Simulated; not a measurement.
The cost of calculations on CH6GeOSn

CH6GeOSn has 10 atoms, and is taken here as neutral and with spin multiplicity 1. A run at the CCSD(T)/def2-SVP level (116 basis functions) needed 25 s, on 2 threads of an Arm Neoverse V1. Every run below took under a minute.

Neighbour distances include: Sn–O 2.03 Å, Ge–O 1.82 Å, Ge–C 1.98 Å, Sn–H 1.84 Å. Single points, computed with an electronic-structure code. Settings: core potential. Each one ran with 2 threads of an Arm Neoverse V1.

Method   Basis                       Energy (hartree)  Correlation energy (hartree)  HOMO–LUMO gap (eV)  Dipole (D)  Wall time  Notes
PBE0     def2-TZVPD (241 functions)  −2407.92808       –                             4.22                1.36        12 s       also forces
MP2      def2-TZVPP (244 functions)  −2406.01153       −0.99303                      –                   –           11 s       15 frozen orbitals
CCSD(T)  def2-SVP (116 functions)    −2405.32582       −0.72238                      –                   –           25 s       15 frozen orbitals

No ratio to PBE0/def2-TZVPD is drawn for MP2/def2-TZVPP or CCSD(T)/def2-SVP, since the runs differ in settings.

Another geometry was used too. Neighbour distances include: Sn–O 1.99 Å, Ge–O 1.76 Å, Ge–C 1.96 Å, Sn–H 1.92 Å. Single point, computed with an electronic-structure code. Settings: def2-SVP (116 functions); no search from other starts; core potential. r²SCAN-D4 took 2.6 s on 2 threads of an Arm Neoverse V1. Result: energy −2407.91372 hartree.

The CCSD(T)/def2-SVP run was launched with:
    dft run input.yaml --threads 2 --pin off --max-ram 4350MiB --events-out events.jsonl --progress --plain --runs-dir runs

Times are wall-clock times, each measured once on a host shared with other jobs, which makes it rough. The program was a development build of December 2026, and later builds may differ in speed. Unless noted, its times include a search for a lower state from other starts. Results belong to these settings; their convergence is not shown here.
